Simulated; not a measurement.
# The cost of calculations on C2H6O4W

C2H6O4W has 13 atoms, and is taken here with a charge of +1 and with spin multiplicity 2. A run at the CCSD(T)/def2-TZVPP level (326 basis functions) finished in 2.2 min, on one NVIDIA H100 GPU and 2 threads of an AMD EPYC 7R13 (Zen 3). Every run below took under five minutes.

Neighbour distances: W–O 1.71 to 1.86 Å, C–O 1.41 Å, C–H 1.09 Å. Single points, run with an electronic-structure code. Settings: unrestricted; core potential. Hardware for each run: one NVIDIA H100 GPU and 2 threads of an AMD EPYC 7R13 (Zen 3).

| Method | Basis | Energy (hartree) | Correlation energy (hartree) | Wall time | Notes |
| --- | --- | --- | --- | --- | --- |
| PBE-D4 | def2-TZVPP (326 functions) | −447.45976 | – | 26 s |  |
| r²SCAN-D4 | def2-TZVPP (326 functions) | −447.66086 | – | 38 s |  |
| B3LYP-D4 | def2-TZVPP (326 functions) | −447.83606 | – | 12 s |  |
| PBE0-D4 | def2-TZVPP (326 functions) | −447.36664 | – | 9.0 s |  |
| ωB97M-V | def2-TZVPP (326 functions) | −447.55361 | – | 16 s |  |
| B2PLYP | def2-TZVPP (326 functions) | −447.41404 | – | 10 s | 6 frozen orbitals |
| MP2 | def2-QZVPP (603 functions) | −446.91760 | −1.85107 | 22 s | 6 frozen orbitals |
| CCSD(T) | def2-TZVPP (326 functions) | −446.84931 | −1.80152 | 2.2 min | 6 frozen orbitals |

No ratio to PBE-D4/def2-TZVPP is drawn for the higher levels, because of different settings or searches for a lower state. ⟨S²⟩ of the unrestricted determinant reaches 1.09, against 0.75 for a pure spin state.

The CCSD(T)/def2-TZVPP run was launched with `dft run in.yaml --threads 2 --pin off --events-out ev --progress --plain --max-ram 22528MiB --backend cuda --devices 0, --max-vram 18GiB`.

Times are wall-clock times, each measured once on a host shared with other jobs, which makes it rough. Other jobs may have used the GPU too. The program was a development build of December 2026, and later builds may differ in speed. Unless noted, its times include a search for a lower state from other starts. The results hold for the settings shown, and need not be converged.
